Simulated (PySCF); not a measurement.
Timings for DyN3H6: r²SCAN, B3LYP and more

DyN3H6 has 10 atoms, and is taken here as neutral and with spin multiplicity 1. A run at the B3LYP level (105 basis functions) needed 9.7 s in PySCF, on 2 threads of an Intel Xeon Platinum 8375C (Ice Lake), building on an earlier run. Every run below took under a minute.

Neighbour distances: Dy–N 2.17 to 2.18 Å, N–H 1.02 Å. Single points with forces, run with PySCF 2.14.0. Settings: Dy lcecp-1-SVP with ECP55, N def2-SVP, H def2-SVP (105 functions); density fitting; 9 f electrons in the core, outside the multiplicity; started from an earlier run. Hardware for each run: 2 threads of an Intel Xeon Platinum 8375C (Ice Lake).

Method     Energy (hartree)  HOMO–LUMO gap (eV)  Dipole (D)  Wall time
TPSS       −204.93436        3.23                0.13        17 s
r²SCAN     −204.82971        3.57                0.13        15 s
B3LYP      −204.93033        4.41                0.13        9.7 s
CAM-B3LYP  −204.79936        7.07                0.13        12 s
TPSSh      −204.90997        4.01                0.13        15 s

No ratio to TPSS is drawn for B3LYP, CAM-B3LYP or TPSSh, because of a start from an earlier run.

The B3LYP run was launched with:
    OMP_NUM_THREADS=2 python run.py

Each time is the wall time of a single run on a shared host, where other jobs can slow it. Results belong to these settings; their convergence is not shown here.
